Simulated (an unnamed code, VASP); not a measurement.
# The cost of calculations on Rb3YBr6

The system is a crystal of composition Rb3YBr6. A relaxation of cell and atoms at the r²SCAN+rVV10 level (10 atoms, 4×4×4 k mesh) needed 52 s in the unnamed code, on 4 threads of an Arm Neoverse V1.

Starting cell: 10 atoms, space group Fm-3m, edges of 8.383 Å, angles of 60°, 41.66 Å³ per atom. Relaxation of cell and atoms, run with the unnamed code. Further output: fields on a grid. Settings: plane waves to 500 eV with PAW; a 4×4×4 k mesh; no spin polarisation. r²SCAN+rVV10 took 52 s on 4 threads of an Arm Neoverse V1. Result: relaxed volume 41.58 Å³/atom, gap 4.52 eV.

The cell is the same as at the start above. Single point with forces, stress and fields on a grid, computed with VASP 6.6.1. Settings: plane waves to 500 eV with PAW (Br, Rb_sv, Y_sv); a 4×4×4 k mesh; no spin polarisation; PBEsol. Result: gap 3.87 eV, pressure 0.0 GPa, largest force 0.006 eV/Å.

The r²SCAN+rVV10 run was launched with `dft run input.yaml --threads 4 --pin off --max-ram 4608MiB --backend cpu --events-out ev --progress --plain --runs-dir out`.

Times are wall-clock times, each measured once on a host shared with other jobs, which makes it rough. The unnamed code was a development build of December 2026, and later builds may differ in speed. Gaps are read on the k mesh, which can miss the band edges. The results hold for the settings shown, and need not be converged.
